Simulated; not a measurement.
# How long does CCSD(T) take for C2H5BO?

C2H5BO has 9 atoms, and is taken here as neutral and with spin multiplicity 1. A run at the CCSD(T)/def2-TZVPP level (194 basis functions) took 57 s, on 2 threads of an Arm Neoverse V1.

Neighbour distances include: B–O 1.34 Å, C–C 1.20 Å, O–H 0.97 Å, C–H 1.07 Å. No bond of normal length joins BH3O and C2H2, which come within 2.32 Å. Single points, computed with an electronic-structure code. Settings: def2-TZVPP (194 functions). Each one ran with 2 threads of an Arm Neoverse V1.

| Method | Energy (hartree) | Correlation energy (hartree) | HOMO–LUMO gap (eV) | Wall time | Notes |
| --- | --- | --- | --- | --- | --- |
| PBE-D4 | −179.08094 | – | – | 1.8 s |  |
| r²SCAN-D4 | −179.20529 | – | – | 3.5 s |  |
| B3LYP-D4 | −179.33704 | – | – | 2.6 s |  |
| PBE0-D4 | −179.09398 | – | 8.33 | 2.3 s |  |
| ωB97M-V | −179.23809 | – | – | 7.5 s |  |
| CCSD(T) | −178.94663 | −0.71993 | – | 57 s | 4 frozen orbitals |

At the same numerical settings on the same kind of machine, r²SCAN-D4 took about 1.9 times as long as PBE-D4, ωB97M-V about 4.2 times and CCSD(T) about 31 times.

Another geometry was used too. Neighbour distances include: B–O 1.33 Å, C–C 1.19 Å, O–H 0.96 Å, C–H 1.05 Å. No bond of normal length joins C2H2 and BH3O, which come within 3.17 Å. Single points, run with an electronic-structure code. Settings: def2-TZVP (154 functions). Hardware for each run: 1 thread of an Intel Xeon at 2.7 GHz.

| Method | Energy (hartree) | Wall time | Notes |
| --- | --- | --- | --- |
| revPBE-D3(BJ)-ATM | −179.25817 | 2.0 s |  |
| HF | −178.22101 | 1.4 s |  |
| B2PLYP | −179.15868 | 5.1 s | 4 frozen orbitals |

At the same numerical settings on the same kind of machine, B2PLYP took about 2.5 times as long as revPBE-D3(BJ)-ATM.

The CCSD(T)/def2-TZVPP run was launched with `dft run in.yaml --threads 2 --pin off --events-out ev --progress --plain --max-ram 4352MiB`.

Times are wall-clock times, each measured once on a shared host, where other jobs can slow it. The times of the program are those of a development build of December 2026. Unless noted, its times include a search for a lower state from other starts. Results belong to these settings; their convergence is not shown here.
